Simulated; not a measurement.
# TaH3O3Cl2: results and run times by method

TaH3O3Cl2 has 9 atoms, and is taken here as neutral and with spin multiplicity 3, which need not be its ground state. A run at the CCSD(T)/def2-SVP level (125 basis functions) finished in 84 s, on 2 threads of an Intel Xeon 6975P-C (Granite Rapids). Every run below took under five minutes.

Neighbour distances: Ta–Cl 2.52 to 2.69 Å, Ta–O 1.89 to 1.90 Å, O–H 0.96 Å. Single points, run with an electronic-structure code. Settings: unrestricted; core potential. Hardware for each run: 2 threads of an Intel Xeon 6975P-C (Granite Rapids).

| Method | Basis | Energy (hartree) | Correlation energy (hartree) | Wall time | Notes |
| --- | --- | --- | --- | --- | --- |
| MP2 | def2-TZVPP (275 functions) | −1203.52274 | −1.48179 | 19 s | 13 frozen orbitals |
| CCSD(T) | def2-SVP (125 functions) | −1202.56990 | −1.15214 | 84 s | 13 frozen orbitals |

No cost ratio is given, since the runs differ in settings.

Another geometry was used too. Neighbour distances: Ta–Cl 2.32 to 2.41 Å, Ta–O 1.86 to 1.90 Å, O–H 0.96 Å. Single point, computed with an electronic-structure code. Settings: def2-SVPD (182 functions); unrestricted; core potential. PBE0 took 38 s on 2 threads of an Intel Xeon 6975P-C (Granite Rapids). Result: energy −1204.02631 hartree.

The CCSD(T)/def2-SVP run was launched with `dft run input.yaml --threads 2 --pin off --max-ram 5220MiB --events-out events.jsonl --progress --plain --runs-dir runs`.

Times are wall-clock times, each measured once on a shared host, where other jobs can slow it. The program was a development build of December 2026, and later builds may differ in speed. Unless noted, its times include a search for a lower state from other starts. The results hold for the settings shown, and need not be converged.
